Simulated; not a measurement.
# The cost of calculations on AgIn16O24

The system is a supercell of composition AgIn16O24 with a charge of −1 per cell. A run at the HSE06 level (41 atoms, 1×1×1 shifted k mesh) took 8.3 s, on one NVIDIA H100 GPU and 2 threads of an AMD EPYC 7R13 (Zen 3), building on an earlier run. Every run below took under ten seconds.

Cell: 41 atoms, edges of 8.910 Å, angles of 109.5°, 13.28 Å³ per atom. Single points with forces, run with an electronic-structure code. Settings: a 1×1×1 shifted k mesh; no spin polarisation. Each one ran with one NVIDIA H100 GPU and 2 threads of an AMD EPYC 7R13 (Zen 3).

| Method | Basis | Gap (eV) | Largest force (eV/Å) | Wall time | Notes |
| --- | --- | --- | --- | --- | --- |
| LDA | PAW (an earlier set), 420 eV | 0.65 | 0.201 | 2.0 s |  |
| PBE | PAW (an earlier set), 550 eV | 0.68 | 0.004 | 2.5 s |  |
| r²SCAN | PAW (an earlier set), 500 eV | 0.79 | 0.151 | 2.5 s |  |
| HSE06 | PAW (an earlier set), 420 eV | 1.23 | 0.214 | 8.3 s | started from an earlier run; also populations and analysis of states |

No ratio to PBE is drawn for r²SCAN or HSE06, since the runs differ in settings. From LDA to HSE06 the gap goes from 0.65 to 1.23 eV. At one k point in this cell, the results of HSE06 may be off.

Each time is the wall time of a single run on a host shared with other jobs, which makes it rough. Other jobs may have used the GPU too. The program was a development build of December 2026, and later builds may differ in speed. Gaps lie between the cell's highest filled and lowest empty level on the k mesh. The 1×1×1 mesh is coarse, and a denser one would cost more. Results belong to these settings; their convergence is not shown here.
